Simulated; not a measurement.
Timings for C6H6O: HF and B3LYP

C6H6O (SMILES Oc1ccccc1) has 13 atoms, and is taken here as neutral and with spin multiplicity 3, which need not be its ground state. A run at the B3LYP/6-31G* level (117 basis functions) finished in 41 s, on 1 thread of an Arm Neoverse V1. Every run below took under a minute.

Neighbour distances: C–O 1.36 Å, C–C 1.38 to 1.39 Å, O–H 0.96 Å, C–H 1.08 to 1.09 Å. Single points, computed with an electronic-structure code. Settings: unrestricted. Each run used 1 thread of an Arm Neoverse V1.

Method  Basis                   Energy (hartree)  Wall time
HF      3-21G (75 functions)    −303.72634        9.3 s
B3LYP   6-31G* (117 functions)  −307.30739        41 s

No cost ratio is given, since the runs differ in settings. ⟨S²⟩ of the unrestricted determinant reaches 2.33, against 2.00 for a pure spin state.

The B3LYP/6-31G* run was launched with:
    dft run job.yaml --threads 1 --pin off --max-ram 3480MiB --events-out events.jsonl --progress --plain --runs-dir runs

Each time is the wall time of a single run on a host shared with other jobs, which makes it rough. The program was a development build of December 2026, and later builds may differ in speed. Unless noted, its times include a search for a lower state from other starts. The results hold for the settings shown, and need not be converged.
